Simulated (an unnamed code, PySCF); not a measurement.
# C7H16O at 3 levels of theory: results, times and hardware

C7H16O (SMILES CC(O)CC(C)(C)C) has 24 atoms, and is taken here as neutral and with spin multiplicity 1. An NMR calculation at the PBE0/pcSseg-1 level (216 basis functions) needed 39 s in PySCF, on 1 thread of an Arm Neoverse V1.

Neighbour distances: C–O 1.42 Å, C–C 1.53 to 1.54 Å, O–H 0.96 Å, C–H 1.09 to 1.10 Å. NMR calculations, run with PySCF 2.14.0 (with in-house routines). Settings: density fitting. Each run used 1 thread of an Arm Neoverse V1.

| Method | Basis | Mean C shielding (ppm) | Mean H shielding (ppm) | HOMO–LUMO gap (eV) | Wall time | Notes |
| --- | --- | --- | --- | --- | --- | --- |
| OLYP | def2-SVP (192 functions) | 153.3 | 30.64 | 6.34 | 45 s |  |
| PBE0 | pcSseg-1 (216 functions) | 147.1 | 30.41 | 9.02 | 39 s | continuum solvent, chloroform |

No cost ratio is given, since the runs differ in settings.

Another geometry was used too. Neighbour distances: C–O 1.41 Å, C–C 1.53 to 1.54 Å, O–H 0.96 Å, C–H 1.09 Å. Single point, computed with the unnamed code. Settings: def2-SVP (192 functions); no search from other starts; r²SCAN-D4 on 4 threads of an Intel Xeon Platinum 8259CL (Cascade Lake). Result: energy −351.13658 hartree.

The r²SCAN-D4/def2-SVP run was launched with `dft run input.yaml --threads 4 --pin off --max-ram 8700MiB --events-out events.jsonl --progress --plain --runs-dir runs`.

Times are wall-clock times, each measured once on a host shared with other jobs, which makes it rough. Results belong to these settings; their convergence is not shown here.
